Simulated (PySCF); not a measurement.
# CH6BrFGe2: results and run times by method

CH6BrFGe2 (SMILES [F][GeH]([Br])[CH2][GeH3]) has 11 atoms, and is taken here as neutral and with spin multiplicity 1. An NMR calculation at the PBE0/pcSseg-1 level (187 basis functions) took 25 s in PySCF, on 1 thread of an Arm Neoverse V2. Every run below took under a minute.

Neighbour distances include: Ge–Br 2.27 Å, Ge–F 1.77 Å, Ge–C 1.97 to 1.98 Å, Ge–H 1.49 to 1.52 Å. NMR calculations, computed with PySCF 2.14.0 (with in-house routines). Settings: density fitting. Each run used 1 thread of an Arm Neoverse V2.

| Method | Basis | Mean C shielding (ppm) | Mean H shielding (ppm) | HOMO–LUMO gap (eV) | Wall time | Notes |
| --- | --- | --- | --- | --- | --- | --- |
| HSE06 | 6-31G (111 functions) | 192.9 | 29.85 | 7.18 | 28 s |  |
| PBE0 | pcSseg-1 (187 functions) | 179.4 | 28.39 | 8.18 | 25 s | also field gradients |

No cost ratio is given, since the runs differ in settings.

Each time is the wall time of a single run on a shared host, where other jobs can slow it. The results hold for the settings shown, and need not be converged.
